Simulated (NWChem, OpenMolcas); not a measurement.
# What MP2 cost for C4H11N

C4H11N has 16 atoms, and is taken here with a charge of +1 and with spin multiplicity 2. A run at the MP2/6-31G* level (92 basis functions) needed 2.0 min in NWChem, on 1 thread of an Intel Xeon Platinum 8488C (Sapphire Rapids).

Neighbour distances: C–N 1.46 Å, C–C 1.52 Å, N–H 1.01 Å, C–H 1.09 to 1.10 Å. Single points, run with NWChem 7.3.0. Settings: 6-31G* (92 functions); unrestricted.

| Method | Energy (hartree) | Correlation energy (hartree) | Wall time | Hardware | Notes |
| --- | --- | --- | --- | --- | --- |
| M06-L | −213.42428 | – | 84 s | 1 thread, Intel Xeon 6975P-C (Granite Rapids) |  |
| r²SCAN | −213.31975 | – | 67 s | 1 thread, Intel Xeon 6975P-C (Granite Rapids) |  |
| HF | −212.01718 | – | 94 s | 1 thread, Intel Xeon Platinum 8488C (Sapphire Rapids) |  |
| B3LYP | −213.46132 | – | 4.0 min | 1 thread, Intel Xeon 6975P-C (Granite Rapids) |  |
| M06-2X | −213.33330 | – | 76 s | 1 thread, Intel Xeon 6975P-C (Granite Rapids) |  |
| PBE0 | −213.19656 | – | 50 s | 1 thread, Intel Xeon 6975P-C (Granite Rapids) |  |
| B2PLYP | −213.17844 | – | 71 s | 1 thread, Intel Xeon Platinum 8488C (Sapphire Rapids) | 5 frozen orbitals |
| MP2 | −212.66544 | −0.64826 | 2.0 min | 1 thread, Intel Xeon Platinum 8488C (Sapphire Rapids) | 5 frozen orbitals |

On like hardware and at like settings, PBE0 took about 0.60 times as long as M06-L. A ratio under one can come from fewer iterations or a quieter host. No ratio to M06-L is drawn for B2PLYP or MP2, since the runs differ in hardware or settings.

The geometry is the same as above. Single points, computed with OpenMolcas 26.06. Settings: 6-31G* (92 functions); unrestricted. Each one ran with 1 thread of an Arm Neoverse V1.

| Method | Energy (hartree) |
| --- | --- |
| PBE | −213.16411 |
| r²SCAN | −213.31972 |
| HF | −212.01718 |
| B3LYP | −213.46133 |

The MP2 run was launched with `python run.py`.

Times are wall-clock times, each measured once on a shared host, where other jobs can slow it. Results belong to these settings; their convergence is not shown here.
